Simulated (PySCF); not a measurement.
# C8H8: results and run times by method

C8H8 (SMILES CC#CC1=CCC=C1) has 16 atoms, and is taken here as neutral and with spin multiplicity 1. An NMR calculation at the PBE0/pcSseg-1 level (176 basis functions) needed 20 s in PySCF, on 1 thread of an Arm Neoverse V1. Every run below took under a minute.

Neighbour distances: C–C 1.20 to 1.49 Å, C–H 1.07 to 1.09 Å. NMR calculations, run with PySCF 2.14.0 (with in-house routines). Settings: density fitting. Hardware for each run: 1 thread of an Arm Neoverse V1.

| Method | Basis | Mean C shielding (ppm) | Mean H shielding (ppm) | HOMO–LUMO gap (eV) | Wall time | Notes |
| --- | --- | --- | --- | --- | --- | --- |
| PBE0 | pcSseg-1 (176 functions) | 87.2 | 27.56 | 5.32 | 20 s | also field gradients |
| X3LYP | 6-311G** (192 functions) | 87.2 | 28.12 | 5.06 | 23 s | also field gradients |
| ωB97X-D | 6-31G* (128 functions) | 106.5 | 28.68 | 8.87 | 16 s |  |

No ratio to PBE0/pcSseg-1 is drawn for X3LYP/6-311G** or ωB97X-D/6-31G*, since the runs differ in settings.

Each time is the wall time of a single run on a host shared with other jobs, which makes it rough. Results belong to these settings; their convergence is not shown here.
